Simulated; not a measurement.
# How long does HSE06 take for K2La2Ti3O10?

The system is a crystal of composition K2La2Ti3O10. A run at the HSE06 level (17 atoms, 6×6×6 k mesh) finished in 14 min, on one NVIDIA H100 GPU and 2 threads of an AMD EPYC 7R13 (Zen 3).

Cell: 17 atoms, space group I4/mmm, edges of 15.105 Å, angles of 165.2°, 165.2° and 20.9°, 13.16 Å³ per atom. Single points with forces, stress and bands on a path, run with an electronic-structure code. Settings: no spin polarisation. Hardware for each run: one NVIDIA H100 GPU and 2 threads of an AMD EPYC 7R13 (Zen 3).

| Method | Basis | k mesh | Gap (eV) | Pressure (GPa) | Largest force (eV/Å) | Wall time | Notes |
| --- | --- | --- | --- | --- | --- | --- | --- |
| PBE | PAW, 420 eV | 10×10×10 | 2.14 | 3.2 | 0.351 | 32 s |  |
| r²SCAN | PAW, 500 eV | 10×10×10 | 2.51 | 0.0 | 0.003 | 30 s |  |
| HSE06 | PAW, 420 eV | 6×6×6 | 3.58 | −1.6 | 0.519 | 14 min | also fields on a grid |
| PBE0 | PAW, 420 eV | 6×6×6 | 4.32 | −1.6 | 0.531 | 15 min | also fields on a grid |

No ratio to PBE is drawn for r²SCAN, HSE06 or PBE0, since the runs differ in settings.

Starting cell: 17 atoms, space group I4/mmm, edges of 15.277 Å, angles of 165.3°, 165.3° and 20.8°, 13.49 Å³ per atom. Relaxation of cell and atoms, computed with an electronic-structure code. Further output: fields on a grid. Settings: plane waves to 500 eV with PAW; an 8×8×8 k mesh; no spin polarisation. r²SCAN took 73 s on one NVIDIA H100 GPU and 2 threads of an AMD EPYC 7R13 (Zen 3). Result: relaxed volume 13.16 Å³/atom, gap 2.51 eV.

Times are wall-clock times, each measured once on a host shared with other jobs, which makes it rough. Other jobs may have used the GPU too. The times of the program are those of a development build of December 2026. Gaps are read on the k mesh, which can miss the band edges. Results belong to these settings; their convergence is not shown here.
